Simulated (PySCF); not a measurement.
# What r²SCAN and TPSSh cost for SmH3S3

SmH3S3 has 7 atoms, and is taken here with a charge of −1 and with spin multiplicity 1. A run at the TPSSh level (100 basis functions) took 7.1 s in PySCF, on 2 threads of an Arm Neoverse V1, building on an earlier run. Every run below took under ten seconds.

Neighbour distances: Sm–S 2.86 Å, S–H 1.35 Å. Single points with forces, computed with PySCF 2.14.0. Settings: Sm lcecp-0-SVP with ECP52, S def2-SVP, H def2-SVP (100 functions); density fitting; 6 f electrons in the core, outside the multiplicity; started from an earlier run. Each run used 2 threads of an Arm Neoverse V1.

| Method | Energy (hartree) | HOMO–LUMO gap (eV) | Wall time |
| --- | --- | --- | --- |
| r²SCAN | −1225.00838 | 3.75 | 7.0 s |
| TPSSh | −1225.13282 | 4.05 | 7.1 s |

No cost ratio is given, because of a start from an earlier run.

The TPSSh run was launched with `OMP_NUM_THREADS=2 python run.py`.

Each time is the wall time of a single run on a host shared with other jobs, which makes it rough. Results belong to these settings; their convergence is not shown here.
